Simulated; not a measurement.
# What PBE and r²SCAN cost for Cu3SbP4

The system is a crystal of composition Cu3SbP4. A run at the r²SCAN level (8 atoms, 8×4×6 k mesh) finished in 1.8 min, on 1 thread of an Arm Neoverse V1.

Cell: 8 atoms, space group Pmm2, edges of 3.851, 7.690 and 5.250 Å, angles of 90°, 19.44 Å³ per atom. Single points with forces and stress, run with an electronic-structure code. Settings: an 8×4×6 k mesh; no spin polarisation. Each one ran with 1 thread of an Arm Neoverse V1.
- PBE (plane waves to 420 eV with PAW; also bands on a path, DOS, Bader charges, populations and fields on a grid): 7.1 min; no gap, pressure 0.0 GPa, largest force 0.002 eV/Å
- r²SCAN (plane waves to 500 eV with PAW): 1.8 min; no gap, pressure −2.3 GPa, largest force 0.116 eV/Å

No ratio is drawn from the two times, since the runs differ in settings.

The r²SCAN run was launched with `dft run input.yaml --threads 1 --pin off --max-ram 2560MiB --backend cpu --events-out ev --progress --plain --runs-dir out`.

Times are wall-clock times, each measured once on a shared host, where other jobs can slow it. The times of the program are those of a development build of December 2026. Results belong to these settings; their convergence is not shown here.
